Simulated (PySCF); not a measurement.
# How long does PBE0 take for C4H4ClO?

C4H4ClO (SMILES ClC1[C-]=COC1) has 10 atoms, and is taken here with a charge of −1 and with spin multiplicity 1. An NMR calculation at the PBE0/pcSseg-1 level (129 basis functions) finished in 15 s in PySCF, on 1 thread of an Intel Xeon at 2.7 GHz. Every run below took under a minute.

Neighbour distances: C–Cl 1.84 Å, C–O 1.39 to 1.47 Å, C–C 1.32 to 1.56 Å, C–H 1.08 to 1.10 Å. NMR calculation, run with PySCF 2.14.0 (with in-house routines). Settings: pcSseg-1 (129 functions); density fitting. PBE0 took 15 s on 1 thread of an Intel Xeon at 2.7 GHz. Result: mean C shielding 69.9 ppm, mean H shielding 27.25 ppm, HOMO–LUMO gap 5.26 eV.

The geometry is the same as above. Single point, run with PySCF 2.14.0 (with in-house routines). Settings: ma-def2-TZVP (240 functions); density fitting. M06-2X took 47 s on 1 thread of an Intel Xeon at 2.7 GHz. Result: energy −690.18918 hartree, HOMO–LUMO gap 4.97 eV.

Each time is the wall time of a single run on a shared host, where other jobs can slow it. The results hold for the settings shown, and need not be converged.
